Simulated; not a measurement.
CH7BSeSi at 2 levels of theory: results, times and hardware

CH7BSeSi (SMILES [BH3-][SiH+][Se]C) has 11 atoms, and is taken here as neutral and with spin multiplicity 1. A run at the r²SCAN-D4/def2-SVP level (113 basis functions) took 2.7 s, on 2 threads of an Arm Neoverse V1. Every run below took under ten seconds.

Neighbour distances include: Si–Se 2.29 Å, C–Se 1.96 Å, B–Si 1.96 Å, Si–H 1.48 Å. Single points, computed with an electronic-structure code. Hardware for each run: 2 threads of an Arm Neoverse V1.

Method     Basis                     Energy (hartree)  Wall time  Notes
r²SCAN-D4  def2-SVP (113 functions)  −2757.67403       2.7 s      no search from other starts
HF         STO-3G (44 functions)     −2724.98908       0.27 s

No cost ratio is given, since the runs differ in settings.

The r²SCAN-D4/def2-SVP run was launched with:
    dft run input.yaml --threads 2 --pin off --max-ram 4350MiB --events-out events.jsonl --progress --plain --runs-dir runs

Times are wall-clock times, each measured once on a host shared with other jobs, which makes it rough. The times of the program are those of a development build of December 2026. Unless noted, its times include a search for a lower state from other starts. Results belong to these settings; their convergence is not shown here.
